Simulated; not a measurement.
# ScSi23O47: results and run times by method

The system is a supercell of composition ScSi23O47. A run at the HSE06 level (71 atoms, 1×1×1 shifted k mesh) took 10 min, on 8 threads of an Intel Xeon Platinum 8259CL (Cascade Lake).

Cell: 71 atoms, edges of 9.902, 9.902 and 10.886 Å, angles of 90°, 90° and 120°, 13.02 Å³ per atom. Single points with forces, populations and analysis of states, computed with an electronic-structure code. Settings: a 1×1×1 shifted k mesh; spin-polarised; symmetry off.

| Method | Basis | Gap (eV) | Largest force (eV/Å) | Net moment (μB) | Wall time | Hardware |
| --- | --- | --- | --- | --- | --- | --- |
| LDA | PAW, 420 eV | 1.27 | 0.277 | 1.00 | 4.4 s | 1 × NVIDIA H100 + 4 threads, AMD EPYC 7R13 (Zen 3) |
| PBE | PAW, 420 eV | 1.78 | 0.240 | 1.00 | 4.8 s | 1 × NVIDIA H100 + 4 threads, AMD EPYC 7R13 (Zen 3) |
| r²SCAN | PAW, 500 eV | 2.58 | 0.472 | 1.00 | 11 s | 1 × NVIDIA H100 + 4 threads, AMD EPYC 7R13 (Zen 3) |
| HSE06 | PAW, 420 eV | 3.20 | 0.500 | 1.00 | 10 min | 8 threads, Intel Xeon Platinum 8259CL (Cascade Lake) |
| PBE0 | PAW, 420 eV | 3.98 | 0.514 | 1.00 | 34 s | 1 × NVIDIA H100 + 4 threads, AMD EPYC 7R13 (Zen 3) |

No ratio to PBE is drawn for r²SCAN, HSE06 or PBE0, because of different hardware or settings or searches for a lower state. The gap is 1.42 eV wider with HSE06 than with PBE.

The HSE06 run was launched with `dft run in.yaml --threads 8 --pin off --max-ram 15200MiB --runs-dir r --events-out ev --progress --plain`.

Each time is the wall time of a single run on a host shared with other jobs, which makes it rough. Other jobs may have used the GPU too. The times of the program are those of a development build of December 2026. With spin, its times can include a search for a lower state. Gaps lie between the cell's highest filled and lowest empty level on the k mesh. The 1×1×1 mesh is coarse, and a denser one would cost more. Results belong to these settings; their convergence is not shown here.
